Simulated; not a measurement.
# HgCdO2: results and run times by method

The system is a crystal of composition HgCdO2. A relaxation of cell and atoms at the r²SCAN+rVV10 level (8 atoms, 12×12×2 k mesh) took 39 s, on 2 threads of an AMD EPYC 7R13 (Zen 3).

Starting cell: 8 atoms, space group P6_3/mmc, edges of 3.297, 3.297 and 11.495 Å, angles of 90°, 90° and 120°, 13.53 Å³ per atom. Relaxation of cell and atoms, computed with an electronic-structure code. Settings: plane waves to 500 eV with PAW; a 12×12×2 k mesh; no spin polarisation. r²SCAN+rVV10 took 39 s on 2 threads of an AMD EPYC 7R13 (Zen 3). Result: relaxed volume 13.51 Å³/atom, no gap.

Starting cell: 16 atoms, space group P1, edges of 6.583, 3.265 and 11.448 Å, angles of 89.5°, 90.1° and 119.8°, 13.35 Å³ per atom. Relaxation of cell and atoms, computed with an electronic-structure code. Settings: plane waves to 420 eV with PAW; a 6×6×2 k mesh; no spin polarisation. PBEsol took 14 min on one NVIDIA H100 GPU and 2 threads of an AMD EPYC 7R13 (Zen 3). Result: relaxed volume 16.24 Å³/atom, gap 0.44 eV.

The r²SCAN+rVV10 run was launched with `dft run input.yaml --threads 2 --pin off --max-ram 20275MiB --backend cpu --events-out ev --progress --plain --runs-dir out`.

Times are wall-clock times, each measured once on a host shared with other jobs, which makes it rough. Other jobs may have used the GPU too. The program was a development build of December 2026, and later builds may differ in speed. Gaps are read on the k mesh, which can miss the band edges. The results hold for the settings shown, and need not be converged.
